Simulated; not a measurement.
How long does CCSD(T) take for C5H9B2N?

C5H9B2N (SMILES BN1C=CBC=C1C) has 17 atoms, and is taken here as neutral and with spin multiplicity 1. A run at the CCSD(T)/def2-SVP level (157 basis functions) finished in 55 s, on 4 threads of an Arm Neoverse V1. Every run below took under a minute.

Neighbour distances include: C–N 1.41 to 1.42 Å, C–C 1.36 to 1.51 Å, B–N 1.44 Å, B–C 1.53 Å. Single points, run with an electronic-structure code. Hardware for each run: 4 threads of an Arm Neoverse V1.

Method   Basis                       Energy (hartree)  Correlation energy (hartree)  Wall time  Notes
MP2      def2-TZVPP (374 functions)  −299.73203        −1.20847                      21 s       8 frozen orbitals
CCSD(T)  def2-SVP (157 functions)    −299.30617        −1.10497                      55 s       8 frozen orbitals

No cost ratio is given, since the runs differ in settings.

Another geometry was used too. Neighbour distances include: C–N 1.39 Å, C–C 1.35 to 1.50 Å, B–N 1.42 Å, B–C 1.52 Å. Single point, run with an electronic-structure code. Settings: def2-SVP (157 functions); no search from other starts. r²SCAN-D4 took 2.4 s on 4 threads of an Arm Neoverse V1. Result: energy −300.01194 hartree.

The CCSD(T)/def2-SVP run was launched with:
    dft run input.yaml --threads 4 --pin off --max-ram 7830MiB --events-out events.jsonl --progress --plain --runs-dir runs

Times are wall-clock times, each measured once on a shared host, where other jobs can slow it. The times of the program are those of a development build of December 2026. Unless noted, its times include a search for a lower state from other starts. Results belong to these settings; their convergence is not shown here.
